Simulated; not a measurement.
# ScSn7O16: results and run times by method

The system is a supercell of composition ScSn7O16. A run at the HSE06 level (24 atoms, 1×1×1 shifted k mesh) finished in 31 s, on 8 threads of an Intel Xeon Platinum 8559C (Emerald Rapids), building on an earlier run. Every run below took under a minute.

Cell: 24 atoms, edges of 6.827, 6.827 and 6.476 Å, angles of 90°, 12.58 Å³ per atom. Single points with forces, computed with an electronic-structure code. Settings: a 1×1×1 shifted k mesh; spin-polarised; total moment held.
- PBE (plane waves to 550 eV with PAW (an earlier set)): 3.0 s on one NVIDIA H100 GPU and 2 threads of an AMD EPYC 7R13 (Zen 3); gap 0.24 eV, largest force 0.035 eV/Å, net moment 1.00 μB
- r²SCAN (plane waves to 500 eV with PAW (an earlier set)): 3.9 s on one NVIDIA H100 GPU and 2 threads of an AMD EPYC 7R13 (Zen 3); gap 0.35 eV, largest force 0.330 eV/Å, net moment 1.00 μB
- HSE06 (plane waves to 420 eV with PAW (an earlier set); started from an earlier run; also populations, field gradients and analysis of states): 31 s on 8 threads of an Intel Xeon Platinum 8559C (Emerald Rapids); gap 0.83 eV, largest force 0.375 eV/Å, net moment 1.00 μB
- HSE06 (plane waves to 420 eV with PAW (an earlier set); started from an earlier run; also populations, field gradients and analysis of states): 25 s on one NVIDIA H100 GPU and 2 threads of an AMD EPYC 7R13 (Zen 3); gap 0.83 eV, largest force 0.375 eV/Å, net moment 1.00 μB

No ratio to PBE is drawn for r²SCAN, HSE06 (CPU) or HSE06 (GPU), since the runs differ in hardware or settings. At one k point in this cell, the results of HSE06 (CPU) and HSE06 (GPU) may be off.

The HSE06 (CPU) run was launched with `dft run input.yaml --threads 8 --pin off --max-ram 19783MiB --backend cpu --events-out ev --progress --plain --runs-dir out`.

Times are wall-clock times, each measured once on a shared host, where other jobs can slow it. Other jobs may have used the GPU too. The times of the program are those of a development build of December 2026. With spin, its times can include a search for a lower state. Gaps lie between the cell's highest filled and lowest empty level on the k mesh. The 1×1×1 mesh is coarse, and a denser one would cost more. The results hold for the settings shown, and need not be converged.
